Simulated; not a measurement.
# C39H30N2: results and run times by method

C39H30N2 (SMILES CN(C)c1ccc(-c2ccc(-c3ccc(-c4ccc(-c5ccc(-c6ccc(C#N)cc6)cc5)cc4)cc3)cc2)cc1) has 71 atoms, and is taken here as neutral and with spin multiplicity 1. A run at the PBE0-D4/def2-SVP level (724 basis functions) finished in 14 s, on one NVIDIA H100 GPU and 2 threads of an AMD EPYC 7R13 (Zen 3), building on an earlier run. Every run below took under a minute.

Neighbour distances: C–N 1.17 to 1.44 Å, C–C 1.39 to 1.48 Å, C–H 1.09 to 1.11 Å. Single points, computed with an electronic-structure code. Settings: no search from other starts. Each run used one NVIDIA H100 GPU and 2 threads of an AMD EPYC 7R13 (Zen 3).
- LDA (def2-SVP, 724 functions; density fitting; started from an earlier run): 9.5 s; energy −1597.94000 hartree, HOMO–LUMO gap 1.73 eV
- PBE-D4 (def2-SVP, 724 functions; density fitting; started from an earlier run): 10 s; energy −1610.64989 hartree, HOMO–LUMO gap 1.79 eV
- r²SCAN-D4 (def2-SVP, 724 functions; density fitting; started from an earlier run; also forces): 17 s; energy −1611.68075 hartree, HOMO–LUMO gap 1.97 eV, dipole 10.33 D
- HF (STO-3G, 235 functions): 5.5 s; energy −1583.68266 hartree, HOMO–LUMO gap 9.54 eV
- PBE0-D4 (def2-SVP, 724 functions; density fitting; started from an earlier run): 14 s; energy −1610.79077 hartree, HOMO–LUMO gap 3.33 eV
- r²SCANh-D4 (def2-SVP, 724 functions; density fitting; started from an earlier run): 21 s; energy −1611.60803 hartree, HOMO–LUMO gap 2.55 eV

No ratio to PBE-D4/def2-SVP is drawn for r²SCAN-D4/def2-SVP, PBE0-D4/def2-SVP or r²SCANh-D4/def2-SVP, because of different settings or a start from an earlier run.

The PBE0-D4/def2-SVP run was launched with `dft run in.yaml --threads 2 --pin off --events-out ev --progress --plain --max-ram 32768MiB --backend cuda --devices 0, --max-vram 18GiB`.

Times are wall-clock times, each measured once on a host shared with other jobs, which makes it rough. Other jobs may have used the GPU too. The times of the program are those of a development build of December 2026. The results hold for the settings shown, and need not be converged.
